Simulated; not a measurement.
# CH3GaO at 11 levels of theory: results, times and hardware

CH3GaO (SMILES O=[CH][GaH2]) has 6 atoms, and is taken here as neutral and with spin multiplicity 1. A run at the CCSD(T)/def2-TZVPP level (152 basis functions) needed 30 s, on 2 threads of an Arm Neoverse V1. Every run below took under a minute.

Neighbour distances: Ga–C 2.01 Å, C–O 1.21 Å, Ga–H 1.57 Å, C–H 1.12 Å. Single points, computed with an electronic-structure code. Each one ran with 2 threads of an Arm Neoverse V1.

| Method | Basis | Energy (hartree) | Correlation energy (hartree) | HOMO–LUMO gap (eV) | Dipole (D) | Wall time | Notes |
| --- | --- | --- | --- | --- | --- | --- | --- |
| LDA | def2-TZVPP (152 functions) | −2036.03633 | – | 2.60 | – | 0.95 s |  |
| BLYP-D4 | def2-TZVPP (152 functions) | −2040.03591 | – | 2.70 | – | 1.6 s |  |
| B97M-V | def2-TZVPP (152 functions) | −2039.59087 | – | 3.11 | – | 6.0 s |  |
| r²SCAN-D4 | def2-TZVPP (152 functions) | −2039.90796 | – | 3.23 | 2.14 | 3.8 s | also forces |
| HSE06-D4 | def2-TZVPP (152 functions) | −2039.59162 | – | 4.06 | – | 2.3 s |  |
| LC-ωPBE | def2-TZVPP (152 functions) | −2039.65590 | – | 9.55 | – | 2.1 s |  |
| PBE0-D4 | def2-TZVPP (152 functions) | −2039.59804 | – | 4.83 | – | 1.9 s |  |
| PBE-QIDH | def2-TZVPP (152 functions) | −2039.23795 | – | – | – | 3.6 s | 11 frozen orbitals |
| MP2 | def2-QZVPP (293 functions) | −2038.65993 | −0.89206 | – | – | 12 s | 11 frozen orbitals |
| RPA@PBE | def2-TZVPP (152 functions) | −2038.64574 | −0.98194 | – | – | 3.1 s | 11 frozen orbitals |
| CCSD(T) | def2-TZVPP (152 functions) | −2038.37701 | −0.65522 | – | – | 30 s | 11 frozen orbitals |

On like hardware and at like settings, PBE-QIDH/def2-TZVPP took about 2.3 times as long as BLYP-D4/def2-TZVPP, RPA@PBE/def2-TZVPP about 2.0 times and CCSD(T)/def2-TZVPP about 19 times. No ratio to BLYP-D4/def2-TZVPP is drawn for r²SCAN-D4/def2-TZVPP or MP2/def2-QZVPP, since the runs differ in settings.

The CCSD(T)/def2-TZVPP run was launched with `dft run in.yaml --threads 2 --pin off --events-out ev --progress --plain --max-ram 4352MiB`.

Each time is the wall time of a single run on a shared host, where other jobs can slow it. The times of the program are those of a development build of December 2026. Unless noted, its times include a search for a lower state from other starts. Results belong to these settings; their convergence is not shown here.
